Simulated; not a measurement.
# Timings for LiAl47N47: PBE, HSE06 and more

The system is a supercell of composition LiAl47N47 with a charge of −1 per cell. A run at the HSE06 level (95 atoms, 1×1×1 shifted k mesh) needed 36 s, on one NVIDIA H100 GPU and 4 threads of an AMD EPYC 7R13 (Zen 3), building on an earlier run.

Cell: 95 atoms, edges of 10.843, 10.843 and 10.036 Å, angles of 90°, 90° and 120°, 10.76 Å³ per atom. Single points with forces, run with an electronic-structure code. Settings: no spin polarisation. Each run used one NVIDIA H100 GPU and 4 threads of an AMD EPYC 7R13 (Zen 3).

| Method | Basis | k mesh | Gap (eV) | Largest force (eV/Å) | Wall time | Notes |
| --- | --- | --- | --- | --- | --- | --- |
| PBE | PAW, 420 eV | 2×2×2 shifted | 3.44 | 0.052 | 18 s | started from an earlier run; also populations and analysis of states |
| r²SCAN | PAW, 500 eV | 1×1×1 shifted | 3.92 | 0.209 | 12 s |  |
| HSE06 | PAW, 420 eV | 1×1×1 shifted | 4.46 | 0.259 | 36 s | started from an earlier run; also populations and analysis of states |

No ratio to PBE is drawn for r²SCAN or HSE06, since the runs differ in settings.

Each time is the wall time of a single run on a host shared with other jobs, which makes it rough. Other jobs may have used the GPU too. The program was a development build of December 2026, and later builds may differ in speed. Gaps lie between the cell's highest filled and lowest empty level on the k mesh. Results belong to these settings; their convergence is not shown here.
